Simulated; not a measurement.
Timings for CH9ClN2Si2: PBE, CCSD(T) and more

CH9ClN2Si2 (SMILES N[SiH2]C[SiH](N)Cl) has 15 atoms, and is taken here as neutral and with spin multiplicity 1. A run at the CCSD(T)/def2-TZVPP level (345 basis functions) needed 8.5 s, on one NVIDIA H100 GPU and 2 threads of an AMD EPYC 7R13 (Zen 3).

Neighbour distances include: Si–Cl 2.08 Å, Si–N 1.72 Å, Si–C 1.85 to 1.87 Å, Si–H 1.48 to 1.50 Å. Single points, computed with an electronic-structure code. Hardware for each run: one NVIDIA H100 GPU and 2 threads of an AMD EPYC 7R13 (Zen 3).

Method     Basis                       Energy (hartree)  Correlation energy (hartree)  HOMO–LUMO gap (eV)  Dipole (D)  Wall time  Notes
PBE-D4     def2-TZVPP (345 functions)  −1191.77497       –                             5.58                2.29        3.6 s      also forces
r²SCAN-D4  def2-TZVPP (345 functions)  −1192.28669       –                             6.40                2.31        4.8 s      also forces
B3LYP-D4   def2-TZVPP (345 functions)  −1192.53675       –                             7.31                2.25        4.1 s      also forces
PBE0-D4    def2-TZVPP (345 functions)  −1191.88880       –                             7.82                –           3.0 s
ωB97X-V    def2-TZVPP (345 functions)  −1192.24864       –                             12.18               –           6.0 s
B2PLYP     def2-TZVPP (345 functions)  −1191.95278       –                             –                   –           4.5 s      18 frozen orbitals
MP2        def2-QZVPP (651 functions)  −1190.77964       −1.12384                      –                   –           8.5 s      18 frozen orbitals
CCSD(T)    def2-TZVPP (345 functions)  −1190.77032       −1.15308                      –                   –           8.5 s      18 frozen orbitals

No ratio to PBE-D4/def2-TZVPP is drawn for the higher levels, because of different settings or a GPU on a shared host.

The CCSD(T)/def2-TZVPP run was launched with:
    dft run in.yaml --threads 2 --pin off --events-out ev --progress --plain --max-ram 32768MiB --backend cuda --devices 0, --max-vram 18GiB

Each time is the wall time of a single run on a shared host, where other jobs can slow it. Other jobs may have used the GPU too. The program was a development build of December 2026, and later builds may differ in speed. Unless noted, its times include a search for a lower state from other starts. Results belong to these settings; their convergence is not shown here.
